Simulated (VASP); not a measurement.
# GaC3: results and run times by method

The system is a crystal of composition GaC3. A relaxation of cell and atoms at the r²SCAN level (4 atoms, 7×7×7 k mesh) took 2.6 min in VASP, with 1 MPI rank on an Intel Xeon. Every run below took under five minutes.

Starting cell: 4 atoms, space group Pm-3m, edges of 3.319 Å, angles of 90°, 9.14 Å³ per atom. Relaxations of cell and atoms, computed with VASP 6.6.1. Settings: no spin polarisation.
- PBE (plane waves to 600 eV with PAW (C, Ga_d); 12×12×12 mesh): 80 s with 1 MPI rank on an AMD EPYC (Zen 5); relaxed volume 9.26 Å³/atom, no gap
- revPBE-D3(BJ) (plane waves to 600 eV with PAW (C, Ga_d); 8×8×8 mesh): 67 s with 1 MPI rank on an AMD EPYC 7R13 (Zen 3); relaxed volume 9.65 Å³/atom, no gap
- r²SCAN (plane waves to 660 eV with PAW (C, Ga_d); 7×7×7 mesh): 2.6 min with 1 MPI rank on an Intel Xeon; relaxed volume 9.08 Å³/atom, no gap

No ratio to PBE is drawn for r²SCAN, since the runs differ in hardware and settings. The time of r²SCAN includes a first relaxation with PBE, which took 28 s. A busy host probably lengthened the run of revPBE-D3(BJ).

Each step of the r²SCAN run was launched with `mpirun -np 1 vasp_std > vasp.out`.

Each time is the wall time of a single run on a host shared with other jobs, which makes it rough. The results hold for the settings shown, and need not be converged.
